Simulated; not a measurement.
# What r²SCAN and PBE0 cost for CH7N3W

CH7N3W (SMILES [CH3][W](=[NH])(=[NH])[NH2]) has 12 atoms, and is taken here as neutral and with spin multiplicity 3, which need not be its ground state. A run at the PBE0/def2-TZVPD level (254 basis functions) needed 60 s, on 2 threads of an Intel Xeon at 2.6 GHz (Ice Lake). Every run below took under five minutes.

Neighbour distances: W–N 1.76 to 1.95 Å, W–C 2.13 Å, N–H 1.01 to 1.02 Å, C–H 1.10 Å. Single point, run with an electronic-structure code. Settings: def2-TZVPD (254 functions); unrestricted; core potential. PBE0 took 60 s on 2 threads of an Intel Xeon at 2.6 GHz (Ice Lake). Result: energy −273.42584 hartree.

Another geometry was used too. Neighbour distances: W–N 1.78 to 1.99 Å, W–C 2.21 Å, N–H 1.02 to 1.03 Å, C–H 1.10 Å. Single point, computed with an electronic-structure code. Settings: def2-SVP (123 functions); unrestricted; no search from other starts; core potential. r²SCAN-D4 took 6.9 s on 2 threads of an Intel Xeon at 2.6 GHz (Ice Lake). Result: energy −273.35439 hartree.

The PBE0/def2-TZVPD run was launched with `dft run input.yaml --threads 2 --pin off --max-ram 5220MiB --events-out events.jsonl --progress --plain --runs-dir runs`.

Times are wall-clock times, each measured once on a host shared with other jobs, which makes it rough. The times of the program are those of a development build of December 2026. Unless noted, its times include a search for a lower state from other starts. Results belong to these settings; their convergence is not shown here.
